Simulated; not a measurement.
# CH6O2Si2 at 11 levels of theory: results, times and hardware

CH6O2Si2 (SMILES O[SiH]1OC[SiH2]1) has 11 atoms, and is taken here as neutral and with spin multiplicity 1. A run at the CCSD(T)/def2-TZVPP level (261 basis functions) finished in 40 s, on 4 threads of an Intel Xeon 6975P-C (Granite Rapids).

Neighbour distances include: Si–Si 2.32 Å, Si–O 1.64 to 1.67 Å, Si–C 1.93 Å, C–O 1.45 Å. Single points, run with an electronic-structure code. Hardware for each run: 4 threads of an Intel Xeon 6975P-C (Granite Rapids).

| Method | Basis | Energy (hartree) | Correlation energy (hartree) | HOMO–LUMO gap (eV) | Dipole (D) | Wall time | Notes |
| --- | --- | --- | --- | --- | --- | --- | --- |
| LDA | def2-TZVPP (261 functions) | −767.52993 | – | 5.23 | – | 0.80 s |  |
| BLYP-D4 | def2-TZVPP (261 functions) | −771.27095 | – | 5.36 | – | 1.2 s |  |
| B97M-V | def2-TZVPP (261 functions) | −771.11305 | – | 5.76 | – | 4.0 s |  |
| r²SCAN-D4 | def2-TZVPP (261 functions) | −771.15802 | – | 5.89 | 0.58 | 2.4 s | also forces |
| HSE06-D4 | def2-TZVPP (261 functions) | −770.83781 | – | 6.60 | – | 1.9 s |  |
| LC-ωPBE | def2-TZVPP (261 functions) | −771.01155 | – | 12.12 | – | 1.6 s |  |
| PBE0-D4 | def2-TZVPP (261 functions) | −770.86062 | – | 7.37 | – | 1.9 s |  |
| B2PLYP | def2-TZVPP (261 functions) | −770.93109 | – | – | – | 3.1 s | 13 frozen orbitals |
| MP2 | def2-QZVPP (491 functions) | −770.08973 | −0.94949 | – | – | 13 s | 13 frozen orbitals |
| RPA@PBE | def2-TZVPP (261 functions) | −770.49452 | −1.45157 | – | – | 2.9 s | 13 frozen orbitals |
| CCSD(T) | def2-TZVPP (261 functions) | −770.07044 | −0.95757 | – | – | 40 s | 13 frozen orbitals |

At the same numerical settings on the same kind of machine, B2PLYP/def2-TZVPP took about 2.6 times as long as BLYP-D4/def2-TZVPP, RPA@PBE/def2-TZVPP about 2.4 times and CCSD(T)/def2-TZVPP about 33 times. No ratio to BLYP-D4/def2-TZVPP is drawn for r²SCAN-D4/def2-TZVPP or MP2/def2-QZVPP, since the runs differ in settings.

The CCSD(T)/def2-TZVPP run was launched with `dft run in.yaml --threads 4 --pin off --events-out ev --progress --plain --max-ram 10444MiB`.

Times are wall-clock times, each measured once on a host shared with other jobs, which makes it rough. The program was a development build of December 2026, and later builds may differ in speed. Unless noted, its times include a search for a lower state from other starts. Results belong to these settings; their convergence is not shown here.
